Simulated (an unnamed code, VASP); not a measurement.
# Timings for Si6Cl2: PBEsol and HSE06

The system is a slab of composition Si6Cl2. A run at the HSE06 level (8 atoms, 4×4×1 k mesh) needed 7.4 s in the unnamed code, on one NVIDIA GB300 GPU and 8 threads of an Arm Neoverse V2.

Cell: 8 atoms, edges of 3.842, 3.842 and 22.557 Å, angles of 90°, 90° and 120°. Single point with forces, populations and analysis of states, run with the unnamed code. Settings: plane waves to 420 eV with PAW; a 4×4×1 k mesh; no spin polarisation. HSE06 took 7.4 s on one NVIDIA GB300 GPU and 8 threads of an Arm Neoverse V2. Result: gap 1.57 eV, largest force 0.124 eV/Å.

The cell is the same as above. Single point with forces, stress and fields on a grid, run with VASP 6.6.1. Settings: plane waves to 400 eV with PAW (Cl, Si); a 6×6×1 k mesh; no spin polarisation; PBEsol. Result: gap 0.80 eV, largest force 0.039 eV/Å.

The HSE06 run was launched with `dft run in.yaml --threads 8 --pin off --max-ram 118750MiB --runs-dir r --events-out ev --progress --plain --backend cuda --devices 0,`.

Times are wall-clock times, each measured once on a shared host, where other jobs can slow it. Other jobs may have used the GPU too. The unnamed code was a development build of December 2026, and later builds may differ in speed. Gaps lie between the cell's highest filled and lowest empty level on the k mesh. Results belong to these settings; their convergence is not shown here.
